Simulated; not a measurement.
# The cost of calculations on C9O9Ru3Se2

C9O9Ru3Se2 has 23 atoms, and is taken here as neutral and with spin multiplicity 1. A run at the RPA@PBE/def2-SVP level (409 basis functions) finished in 7.5 s, on one NVIDIA H100 GPU and 2 threads of an AMD EPYC 7R13 (Zen 3), building on an earlier run. Every run below took under ten seconds.

Neighbour distances: Ru–Ru 2.85 to 2.87 Å, Ru–Se 2.53 to 2.57 Å, Ru–C 1.87 to 1.91 Å, C–O 1.16 Å. Single points, computed with an electronic-structure code. Settings: no search from other starts; core potential; started from an earlier run. Hardware for each run: one NVIDIA H100 GPU and 2 threads of an AMD EPYC 7R13 (Zen 3).

| Method | Basis | Energy (hartree) | Correlation energy (hartree) | HOMO–LUMO gap (eV) | Dipole (D) | Wall time | Notes |
| --- | --- | --- | --- | --- | --- | --- | --- |
| PBE-D4 | def2-TZVP (774 functions) | −6107.19750 | – | 2.32 | – | 4.2 s | density fitting |
| r²SCAN-D4 | def2-TZVP (774 functions) | −6108.44968 | – | 2.46 | – | 5.5 s | density fitting |
| B3LYP-D4 | def2-TZVP (774 functions) | −6108.97557 | – | 3.43 | – | 4.5 s | density fitting |
| PBE0-D4 | def2-TZVP (774 functions) | −6107.08128 | – | 3.77 | 1.19 | 6.5 s | density fitting; also forces |
| PBE-QIDH | def2-TZVP (774 functions) | −6105.98682 | – | – | – | 8.0 s | 36 frozen orbitals; density fitting |
| MP2 | def2-SVP (409 functions) | −6100.27570 | −4.86432 | – | – | 6.0 s | 36 frozen orbitals |
| RPA@PBE | def2-SVP (409 functions) | −6101.66911 | −6.61057 | – | – | 7.5 s | 36 frozen orbitals |

No ratio to PBE-D4/def2-TZVP is drawn for the higher levels, because of different settings or a start from an earlier run.

The RPA@PBE/def2-SVP run was launched with `dft run in.yaml --threads 2 --pin off --events-out ev --progress --plain --max-ram 22528MiB --backend cuda --devices 0, --max-vram 18GiB`.

Times are wall-clock times, each measured once on a host shared with other jobs, which makes it rough. Other jobs may have used the GPU too. The program was a development build of December 2026, and later builds may differ in speed. The results hold for the settings shown, and need not be converged.
